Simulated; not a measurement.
What PBE and r²SCAN cost for CrP

The system is a crystal of composition CrP. A relaxation of cell and atoms at the r²SCAN level (8 atoms, 8×12×6 k mesh) finished in 5.1 min, on 1 thread of an Arm Neoverse V2.

Starting cell: 8 atoms, space group Pnma, edges of 5.328, 3.067 and 5.941 Å, angles of 90°, 12.13 Å³ per atom. Relaxations of cell and atoms, computed with an electronic-structure code. Settings: an 8×12×6 k mesh; no spin polarisation.

Method  Basis        Relaxed volume (Å³/atom)  Gap (eV)  Wall time  Hardware
PBE     PAW, 420 eV  12.13                     none      61 s       1 thread, Intel Xeon 6975P-C (Granite Rapids)
r²SCAN  PAW, 500 eV  11.97                     none      5.1 min    1 thread, Arm Neoverse V2

No cost ratio is given, since the runs differ in hardware and settings.

The r²SCAN run was launched with:
    dft run input.yaml --threads 1 --pin off --max-ram 2560MiB --backend cpu --events-out ev --progress --plain --runs-dir out

Each time is the wall time of a single run on a host shared with other jobs, which makes it rough. The program was a development build of December 2026, and later builds may differ in speed. The results hold for the settings shown, and need not be converged.
